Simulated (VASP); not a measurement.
# What LDA and r²SCAN cost for ZrNb

The system is a crystal of composition ZrNb. A run at the r²SCAN level (2 atoms, 6×6×4 k mesh) needed 2.1 min in VASP, with 1 MPI rank on an AMD EPYC 7R13 (Zen 3).

Cell: 2 atoms, space group Cmmm, edges of 2.985, 2.985 and 4.869 Å, angles of 90°, 90° and 109.6°, 20.43 Å³ per atom. Single points with forces and stress, computed with VASP 6.6.1. Settings: no spin polarisation.

| Method | Basis | k mesh | Gap (eV) | Pressure (GPa) | Wall time | Hardware |
| --- | --- | --- | --- | --- | --- | --- |
| LDA | PAW (Nb_sv, Zr_sv), 500 eV | 6×6×4 | none | −9.9 | 18 s | 1 MPI rank, Intel Xeon Platinum 8375C (Ice Lake) |
| PBEsol | PAW (Nb_sv, Zr_sv), 520 eV | 16×16×10 | none | −6.1 | 9.8 min | 1 MPI rank, Intel Xeon Platinum 8488C (Sapphire Rapids) |
| r²SCAN | PAW (Nb_sv, Zr_sv), 550 eV | 6×6×4 | none | −1.7 | 2.1 min | 1 MPI rank, AMD EPYC 7R13 (Zen 3) |

No ratio to LDA is drawn for r²SCAN, since the runs differ in hardware and settings. The time of r²SCAN includes a first step with PBE, which took 31 s. A busy host probably lengthened the run of r²SCAN.

Each step of the r²SCAN run was launched with `mpirun -np 1 vasp_std > vasp.out`.

Each time is the wall time of a single run on a host shared with other jobs, which makes it rough. Results belong to these settings; their convergence is not shown here.
